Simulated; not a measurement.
# What PBE and CCSD(T) cost for AlSiH3S

AlSiH3S (SMILES [AlH2][SiH]=S) has 6 atoms, and is taken here as neutral and with spin multiplicity 1. A run at the CCSD(T)/def2-TZVPP level (168 basis functions) needed 17 s, on 2 threads of an Arm Neoverse V2. Every run below took under a minute.

Neighbour distances: Si–S 1.96 Å, Al–Si 2.47 Å, Si–H 1.50 Å, Al–H 1.58 to 1.59 Å. Single points, run with an electronic-structure code. Settings: def2-TZVPP (168 functions). Each one ran with 2 threads of an Arm Neoverse V2.
- PBE-D4: 2.0 s; energy −931.47581 hartree
- r²SCAN-D4: 4.0 s; energy −931.84846 hartree
- B3LYP-D4: 2.5 s; energy −932.00449 hartree
- PBE0-D4: 2.4 s; energy −931.55669 hartree, HOMO–LUMO gap 3.28 eV
- ωB97M-V: 8.5 s; energy −931.86283 hartree
- CCSD(T) (15 frozen orbitals): 17 s; energy −930.57065 hartree, correlation energy −0.42316 hartree

On like hardware and at like settings, r²SCAN-D4 took about 1.9 times as long as PBE-D4, ωB97M-V about 4.2 times and CCSD(T) about 8.3 times.

The CCSD(T) run was launched with `dft run in.yaml --threads 2 --pin off --events-out ev --progress --plain --max-ram 4352MiB`.

Each time is the wall time of a single run on a host shared with other jobs, which makes it rough. The program was a development build of December 2026, and later builds may differ in speed. Unless noted, its times include a search for a lower state from other starts. The results hold for the settings shown, and need not be converged.
